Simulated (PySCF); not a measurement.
# What KT3 and PBE0 cost for C6H6O3

C6H6O3 (SMILES Cc1ccoc1C(=O)O) has 15 atoms, and is taken here as neutral and with spin multiplicity 1. A TDDFT calculation at the PBE0/def2-SVPD level (237 basis functions) finished in 41 s in PySCF, on 1 thread of an Arm Neoverse V1. Every run below took under a minute.

Neighbour distances: C–O 1.21 to 1.36 Å, C–C 1.37 to 1.48 Å, O–H 0.97 Å, C–H 1.07 to 1.09 Å. TDDFT calculations with polarisability, computed with PySCF 2.14.0 (with in-house routines). Settings: density fitting. Each one ran with 1 thread of an Arm Neoverse V1.
- KT3 (6-31G, 93 functions; 1 singlet and 2 triplets): 18 s; lowest singlet excitation 4.60 eV, HOMO–LUMO gap 4.03 eV
- PBE0 (def2-SVPD, 237 functions; 6 singlets and 2 triplets): 41 s; lowest singlet excitation 5.07 eV, HOMO–LUMO gap 5.71 eV

No ratio is drawn from the two times, since the runs differ in settings.

Each time is the wall time of a single run on a host shared with other jobs, which makes it rough. The results hold for the settings shown, and need not be converged.
